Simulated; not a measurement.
# CClLi2Si at 2 levels of theory: results, times and hardware

CClLi2Si (SMILES [Si]1[C]2[Li]3[Cl]->[Li]132) has 5 atoms, and is taken here as neutral and with spin multiplicity 2. A run at the r²SCAN-D4/def2-SVP level (68 basis functions) needed 6.3 s, on 1 thread of an Intel Xeon Platinum 8259CL (Cascade Lake).

Neighbour distances include: Si–C 1.74 Å, Li–Cl 2.21 to 2.23 Å, Li–Si 2.75 Å, Li–C 2.04 to 2.09 Å. Single points, computed with an electronic-structure code. Settings: unrestricted. Hardware for each run: 1 thread of an Intel Xeon Platinum 8259CL (Cascade Lake).
- r²SCAN-D4 (def2-SVP, 68 functions; no search from other starts): 6.3 s; energy −802.47685 hartree
- HF (STO-3G, 33 functions): 1.0 s; energy −792.31020 hartree

No ratio is drawn from the two times, since the runs differ in settings. ⟨S²⟩ of the unrestricted determinant reaches 0.97, against 0.75 for a pure spin state.

The r²SCAN-D4/def2-SVP run was launched with `dft run input.yaml --threads 1 --pin off --max-ram 2610MiB --events-out events.jsonl --progress --plain --runs-dir runs`.

Times are wall-clock times, each measured once on a shared host, where other jobs can slow it. The program was a development build of December 2026, and later builds may differ in speed. Unless noted, its times include a search for a lower state from other starts. The results hold for the settings shown, and need not be converged.
